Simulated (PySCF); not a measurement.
# SnH3SeCl: results and run times by method

SnH3SeCl (SMILES [Cl][SnH2][SeH]) has 6 atoms, and is taken here as neutral and with spin multiplicity 1. A run at the MP2/def2-TZVP level (153 basis functions) took 3.3 min in PySCF, on 1 thread of an Intel Xeon at 2.7 GHz. Every run below took under five minutes.

Neighbour distances: Sn–Se 2.51 Å, Sn–Cl 2.33 Å, Sn–H 1.70 Å, Se–H 1.47 Å. Single points with forces, run with PySCF 2.14.0. Each run used 1 thread of an Intel Xeon at 2.7 GHz.

| Method | Basis | Energy (hartree) | Correlation energy (hartree) | HOMO–LUMO gap (eV) | Dipole (D) | Wall time | Notes |
| --- | --- | --- | --- | --- | --- | --- | --- |
| BLYP | def2-SVP (91 functions) | −3077.42909 | – | 4.00 | 1.90 | 59 s | core potential |
| PBE | def2-TZVP (153 functions) | −3077.37464 | – | 4.05 | 2.03 | 2.4 min | core potential |
| HF | def2-SVP (91 functions) | −3074.05520 | – | 12.41 | 2.39 | 16 s | core potential |
| PBE0 | def2-SVP (91 functions) | −3077.03735 | – | 6.18 | 2.16 | 50 s | core potential |
| MP2 | STO-3G (57 functions) | −8793.35620 | −0.05343 | – | – | 15 s | 32 frozen orbitals |
| MP2 | def2-TZVP (153 functions) | −3075.29663 | −0.77384 | – | – | 3.3 min | 18 frozen orbitals; core potential |

On like hardware and at like settings, MP2/def2-TZVP took about 1.4 times as long as PBE/def2-TZVP. No ratio to PBE/def2-TZVP is drawn for PBE0/def2-SVP or MP2/STO-3G, since the runs differ in settings.

The MP2/def2-TZVP run was launched with `OMP_NUM_THREADS=1 python job.py`.

Each time is the wall time of a single run on a shared host, where other jobs can slow it. Results belong to these settings; their convergence is not shown here.
